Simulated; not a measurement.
# GaPNH at 2 levels of theory: results, times and hardware

GaPNH has 4 atoms, and is taken here as neutral and with spin multiplicity 1. A run at the r²SCAN-D4/def2-SVP level (69 basis functions) took 1.3 s, on 1 thread of an Arm Neoverse V2. Every run below took under ten seconds.

Neighbour distances: Ga–P 2.80 Å, Ga–N 2.08 Å, P–N 1.51 Å. No bond of normal length joins GaPN and H, which come within 1.94 Å. Single points, computed with an electronic-structure code. Hardware for each run: 1 thread of an Arm Neoverse V2.

| Method | Basis | Energy (hartree) | Wall time | Notes |
| --- | --- | --- | --- | --- |
| r²SCAN-D4 | def2-SVP (69 functions) | −2321.05052 | 1.3 s | no search from other starts |
| HF | STO-3G (33 functions) | −2291.93813 | 0.48 s |  |

No ratio is drawn from the two times, since the runs differ in settings.

The r²SCAN-D4/def2-SVP run was launched with `dft run input.yaml --threads 1 --pin off --max-ram 2610MiB --events-out events.jsonl --progress --plain --runs-dir runs`.

Each time is the wall time of a single run on a host shared with other jobs, which makes it rough. The program was a development build of December 2026, and later builds may differ in speed. Unless noted, its times include a search for a lower state from other starts. The results hold for the settings shown, and need not be converged.
